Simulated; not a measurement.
# What HSE06 and B2GP-PLYP cost for C2H10BOP

C2H10BOP has 15 atoms, and is taken here with a charge of +1 and with spin multiplicity 2. A run at the B2GP-PLYP/def2-SVP level (124 basis functions) finished in 12 s, on 4 threads of an Arm Neoverse V1. Every run below took under five minutes.

Neighbour distances include: B–O 1.37 Å, B–C 1.57 Å, P–H 1.42 Å, O–H 0.96 Å. No bond of normal length joins C2H7BO and PH3, which come within 3.01 Å. Single points with forces, run with an electronic-structure code. Settings: unrestricted. Each one ran with 4 threads of an Arm Neoverse V1.

| Method | Basis | Energy (hartree) | Wall time | Notes |
| --- | --- | --- | --- | --- |
| HSE06 | x2c-TZVPPall (306 functions) | −523.97741 | 21 s |  |
| ωB97X-V | aug-cc-pVDZ (209 functions) | −523.24611 | 2.5 min |  |
| B2GP-PLYP | def2-SVP (124 functions) | −523.48002 | 12 s | 9 frozen orbitals; no search from other starts; scalar-relativistic |

No ratio to HSE06/x2c-TZVPPall is drawn for B2GP-PLYP/def2-SVP, since the runs differ in settings.

The B2GP-PLYP/def2-SVP run was launched with `dft run in.yaml --threads 4 --pin off --events-out ev --progress --plain --max-ram 10444MiB`.

Times are wall-clock times, each measured once on a shared host, where other jobs can slow it. The times of the program are those of a development build of December 2026. Unless noted, its times include a search for a lower state from other starts. The results hold for the settings shown, and need not be converged.
